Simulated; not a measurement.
# What PBE and CCSD(T) cost for CHOSi

CHOSi has 4 atoms, and is taken here with a charge of −1 and with spin multiplicity 1. A run at the CCSD(T)/def2-TZVPPD level (142 basis functions) finished in 6.0 s, on 2 threads of an Arm Neoverse V2. Every run below took under ten seconds.

Neighbour distances: Si–C 1.77 Å, C–O 1.18 Å, Si–H 1.54 Å. Single points, computed with an electronic-structure code. Settings: def2-TZVPPD (142 functions). Hardware for each run: 2 threads of an Arm Neoverse V2.

| Method | Energy (hartree) | Correlation energy (hartree) | HOMO–LUMO gap (eV) | Wall time | Notes |
| --- | --- | --- | --- | --- | --- |
| PBE-D4 | −403.20008 | – | – | 1.1 s |  |
| r²SCAN-D4 | −403.37937 | – | – | 2.2 s |  |
| B3LYP-D4 | −403.49002 | – | – | 1.6 s |  |
| PBE0-D4 | −403.21329 | – | 3.74 | 1.4 s |  |
| ωB97M-V | −403.40646 | – | – | 4.9 s |  |
| CCSD(T) | −402.80095 | −0.55311 | – | 6.0 s | 7 frozen orbitals |

At the same numerical settings on the same kind of machine, r²SCAN-D4 took about 1.9 times as long as PBE-D4, ωB97M-V about 4.3 times and CCSD(T) about 5.2 times. The highest filled level lies above zero in at least one run, where the extra charge is then held only by the finite basis.

The CCSD(T) run was launched with `dft run in.yaml --threads 2 --pin off --events-out ev --progress --plain --max-ram 4352MiB`.

Each time is the wall time of a single run on a host shared with other jobs, which makes it rough. The times of the program are those of a development build of December 2026. Unless noted, its times include a search for a lower state from other starts. The results hold for the settings shown, and need not be converged.
